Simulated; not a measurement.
# The cost of calculations on CH5BeNaSn

CH5BeNaSn has 9 atoms, and is taken here as neutral and with spin multiplicity 1. A run at the r²SCAN-D4/def2-SVP level (89 basis functions) needed 1.0 s, on 2 threads of an Intel Xeon 6975P-C (Granite Rapids). Every run below took under ten seconds.

Neighbour distances include: Na–Sn 3.14 Å, Be–Sn 2.56 Å, Na–C 2.85 Å, Na–Be 2.58 Å. Single points, run with an electronic-structure code. Each one ran with 2 threads of an Intel Xeon 6975P-C (Granite Rapids).

| Method | Basis | Energy (hartree) | Wall time | Notes |
| --- | --- | --- | --- | --- |
| r²SCAN-D4 | def2-SVP (89 functions) | −432.33488 | 1.0 s | no search from other starts; core potential |
| HF | STO-3G (51 functions) | −6177.85393 | 0.28 s |  |

No cost ratio is given, since the runs differ in settings.

The r²SCAN-D4/def2-SVP run was launched with `dft run input.yaml --threads 2 --pin off --max-ram 4350MiB --events-out events.jsonl --progress --plain --runs-dir runs`.

Each time is the wall time of a single run on a shared host, where other jobs can slow it. The times of the program are those of a development build of December 2026. Unless noted, its times include a search for a lower state from other starts. Results belong to these settings; their convergence is not shown here.
